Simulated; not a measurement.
# The cost of calculations on CuGa15As16

The system is a supercell of composition CuGa15As16 with a charge of −2 per cell. A run at the HSE06 level (32 atoms, 1×1×1 shifted k mesh) needed 18 s, on one NVIDIA H100 GPU and 2 threads of an AMD EPYC 7R13 (Zen 3), building on an earlier run. Every run below took under a minute.

Cell: 32 atoms, edges of 9.812 Å, angles of 109.5°, 22.72 Å³ per atom. Single points with forces, run with an electronic-structure code. Settings: a 1×1×1 shifted k mesh; no spin polarisation. Hardware for each run: one NVIDIA H100 GPU and 2 threads of an AMD EPYC 7R13 (Zen 3).

| Method | Basis | Gap (eV) | Largest force (eV/Å) | Wall time | Notes |
| --- | --- | --- | --- | --- | --- |
| PBE | PAW (an earlier set), 550 eV | 1.39 | 0.010 | 2.9 s |  |
| r²SCAN | PAW (an earlier set), 500 eV | 1.70 | 0.151 | 3.3 s |  |
| HSE06 | PAW (an earlier set), 420 eV | – | 0.281 | 18 s | started from an earlier run; also populations and analysis of states |

No ratio to PBE is drawn for r²SCAN or HSE06, since the runs differ in settings. At one k point in this cell, the results of HSE06 may be off.

Times are wall-clock times, each measured once on a shared host, where other jobs can slow it. Other jobs may have used the GPU too. The program was a development build of December 2026, and later builds may differ in speed. Gaps lie between the cell's highest filled and lowest empty level on the k mesh. The 1×1×1 mesh is coarse, and a denser one would cost more. The results hold for the settings shown, and need not be converged.
